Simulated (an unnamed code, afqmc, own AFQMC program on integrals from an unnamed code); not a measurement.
# COSi: results and run times by method

COSi has 3 atoms, and is taken here with a charge of +1 and with spin multiplicity 2. A run at the CCSD(T)/def2-QZVPP level (184 basis functions) finished in 5.5 min in the unnamed code, on 4 threads of an Arm Neoverse V1.

Neighbour distances: Si–O 1.51 Å, Si–C 1.83 Å. Single points, computed with the unnamed code.

| Method | Basis | Energy (hartree) | Correlation energy (hartree) | Wall time | Hardware | Notes |
| --- | --- | --- | --- | --- | --- | --- |
| PBE | cc-pVDZ (46 functions) | −401.97143 | – | 7.5 s | 1 thread, Arm Neoverse V1 | unrestricted |
| r²SCAN | cc-pVDZ (46 functions) | −402.15439 | – | 24 s | 1 thread, Arm Neoverse V1 | unrestricted |
| HF | cc-pVDZ (46 functions) | −401.12611 | – | 3.4 s | 1 thread, Arm Neoverse V1 | unrestricted |
| B3LYP | cc-pVDZ (46 functions) | −402.25183 | – | 4.1 s | 1 thread, Arm Neoverse V1 | unrestricted |
| PBE0 | cc-pVDZ (46 functions) | −401.98047 | – | 4.0 s | 1 thread, Arm Neoverse V1 | unrestricted |
| ωB97M-V | cc-pVDZ (46 functions) | −402.18610 | – | 17 s | 1 thread, Arm Neoverse V1 | unrestricted |
| B2PLYP | cc-pVDZ (46 functions) | −402.02023 | – | 8.0 s | 1 thread, Arm Neoverse V1 | 7 frozen orbitals; unrestricted |
| MP2 | def2-QZVPP (184 functions) | −401.63488 | −0.43565 | 65 s | 1 thread, Intel Xeon 6975P-C (Granite Rapids) | 7 frozen orbitals; unrestricted |
| RPA@PBE | cc-pVDZ (46 functions) | −401.65412 | −0.58662 | 9.5 s | 1 thread, Arm Neoverse V1 | 7 frozen orbitals; unrestricted |
| CCSD(T) | cc-pVDZ (46 functions) | −401.50140 | −0.37528 | 26 s | 1 thread, Arm Neoverse V1 | 7 frozen orbitals; unrestricted |
| CCSD(T) | def2-TZVPP (104 functions) | −401.63528 | −0.44945 | 30 s | 1 × NVIDIA H100 + 2 threads, AMD EPYC 7R13 (Zen 3) | 7 frozen orbitals; unrestricted |
| CCSD(T) | def2-QZVPP (184 functions) | −401.67643 | −0.47720 | 5.5 min | 4 threads, Arm Neoverse V1 | 7 frozen orbitals; unrestricted |
| CCSDT(Q) | cc-pVDZ (46 functions) | −401.50644 | −0.39965 | 62 s | 1 thread, Arm Neoverse V1 | 7 frozen orbitals; restricted open-shell |

No ratio to PBE/cc-pVDZ is drawn for the higher levels, because of different hardware or settings or searches for a lower state. ⟨S²⟩ of the unrestricted determinant reaches 1.49, against 0.75 for a pure spin state. MP2/def2-QZVPP gives 91 % of the correlation energy of CCSD(T)/def2-QZVPP. The T1 diagnostic reaches 0.056, so coupled cluster is less dependable here than usual.

The geometry is the same as above. Single point, computed with afqmc (an in-house AFQMC program). Settings: cc-pVDZ (46 functions); unrestricted; 13 correlated electrons; integrals made beforehand. AFQMC/HF (phaseless, with the HF trial state; statistical error 2.84 millihartree) result: energy −401.49104 hartree.

The CCSD(T)/def2-QZVPP run was launched with `dft run in.yaml --threads 4 --pin off --events-out ev --progress --plain --max-ram 9574MiB`.

Each time is the wall time of a single run on a shared host, where other jobs can slow it. Other jobs may have used the GPU too. The unnamed code was a development build of December 2026, and later builds may differ in speed. Unless noted, its times include a search for a lower state from other starts. The results hold for the settings shown, and need not be converged.
